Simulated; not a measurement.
How long does r²SCAN take for MgSiPBr?

MgSiPBr (SMILES [Si]=[P][Mg][Br]) has 4 atoms, and is taken here as neutral and with spin multiplicity 3, which need not be its ground state. A run at the r²SCAN-D4/def2-SVP level (86 basis functions) finished in 5.1 s, on 2 threads of an Arm Neoverse V1. Every run below took under ten seconds.

Neighbour distances: Mg–Br 2.56 Å, Si–P 2.13 Å, Mg–P 2.59 Å. Single points, run with an electronic-structure code. Settings: unrestricted. Each run used 2 threads of an Arm Neoverse V1.

Method     Basis                    Energy (hartree)  Wall time  Notes
r²SCAN-D4  def2-SVP (86 functions)  −3404.40116       5.1 s      no search from other starts
HF         STO-3G (45 functions)    −3364.20905       3.3 s

No cost ratio is given, since the runs differ in settings. ⟨S²⟩ of the unrestricted determinant reaches 2.36, against 2.00 for a pure spin state.

The r²SCAN-D4/def2-SVP run was launched with:
    dft run input.yaml --threads 2 --pin off --max-ram 4350MiB --events-out events.jsonl --progress --plain --runs-dir runs

Times are wall-clock times, each measured once on a shared host, where other jobs can slow it. The program was a development build of December 2026, and later builds may differ in speed. Unless noted, its times include a search for a lower state from other starts. Results belong to these settings; their convergence is not shown here.
